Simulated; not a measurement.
Timings for C12H8: BLYP, CCSD(T) and more

C12H8 (SMILES c1ccc2c(c1)-c1ccccc1-2) has 20 atoms, and is taken here as neutral and with spin multiplicity 1. A run at the CCSD(T)/def2-TZVPP level (484 basis functions) finished in 1.7 min, on one NVIDIA H100 GPU and 4 threads of an AMD EPYC 7R13 (Zen 3). Every run below took under five minutes.

Neighbour distances: C–C 1.36 to 1.50 Å, C–H 1.08 Å. Single points, computed with an electronic-structure code. Hardware for each run: one NVIDIA H100 GPU and 4 threads of an AMD EPYC 7R13 (Zen 3).

Method     Basis                       Energy (hartree)  Correlation energy (hartree)  HOMO–LUMO gap (eV)  Wall time  Notes
BLYP-D4    def2-TZVPP (484 functions)  −462.05613        –                             2.78                11 s
revPBE-D4  def2-TZVPP (484 functions)  −462.15006        –                             2.81                12 s
B97M-V     def2-TZVPP (484 functions)  −462.23443        –                             3.06                16 s
r²SCAN-D4  def2-TZVPP (484 functions)  −461.93414        –                             3.01                12 s       also forces
HSE06-D4   def2-TZVPP (484 functions)  −461.63591        –                             3.70                13 s
PBE0-D4    def2-TZVPP (484 functions)  −461.66287        –                             4.45                11 s
ωB97X-V    def2-TZVPP (484 functions)  −462.05992        –                             8.45                14 s
PBE-QIDH   def2-TZVPP (484 functions)  −461.55900        –                             –                   12 s       12 frozen orbitals
MP2        def2-QZVPP (924 functions)  −461.16627        −1.97799                      –                   23 s       12 frozen orbitals
CCSD(T)    def2-TZVPP (484 functions)  −461.16150        −1.99143                      –                   1.7 min    12 frozen orbitals

No ratio to BLYP-D4/def2-TZVPP is drawn for the higher levels, because of different settings or a GPU on a shared host.

The CCSD(T)/def2-TZVPP run was launched with:
    dft run in.yaml --threads 4 --pin off --events-out ev --progress --plain --max-ram 66560MiB --backend cuda --devices 0, --max-vram 37GiB

Times are wall-clock times, each measured once on a host shared with other jobs, which makes it rough. Other jobs may have used the GPU too. The times of the program are those of a development build of December 2026. Unless noted, its times include a search for a lower state from other starts. Results belong to these settings; their convergence is not shown here.
